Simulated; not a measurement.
# How long does CCSD(T) take for CH3CdCl?

CH3CdCl (SMILES [CH3][Cd][Cl]) has 6 atoms, and is taken here as neutral and with spin multiplicity 3, which need not be its ground state. A run at the CCSD(T)/def2-SVP level (78 basis functions) took 84 s, on 1 thread of an Arm Neoverse V2. Every run below took under five minutes.

Neighbour distances: Cd–Cl 2.29 Å, Cd–C 2.09 Å, C–H 1.09 Å. Single points, run with an electronic-structure code. Settings: def2-SVP (78 functions); unrestricted; core potential. Each run used 1 thread of an Arm Neoverse V2.

| Method | Energy (hartree) | Correlation energy (hartree) | Wall time | Notes |
| --- | --- | --- | --- | --- |
| SVWN5 | −665.35616 | – | 3.2 min |  |
| HF | −665.62829 | – | 11 s |  |
| B3LYP | −667.58377 | – | 42 s |  |
| CAM-B3LYP | −667.45761 | – | 21 s |  |
| PBE0 | −667.30076 | – | 34 s |  |
| B2PLYP | −667.12158 | – | 27 s | 6 frozen orbitals |
| MP2 | −666.25751 | −0.62922 | 9.9 s | 6 frozen orbitals |
| CCSD(T) | −666.29246 | −0.66417 | 84 s | 6 frozen orbitals |

No ratio to SVWN5 is drawn for the higher levels, because of different settings or searches for a lower state. MP2 gives 95 % of the correlation energy of CCSD(T).

The CCSD(T) run was launched with `dft run in.yaml --threads 1 --pin off --max-ram 2610MiB --events-out events.jsonl --progress --plain --runs-dir runs`.

Times are wall-clock times, each measured once on a shared host, where other jobs can slow it. The program was a development build of December 2026, and later builds may differ in speed. Unless noted, its times include a search for a lower state from other starts. The results hold for the settings shown, and need not be converged.
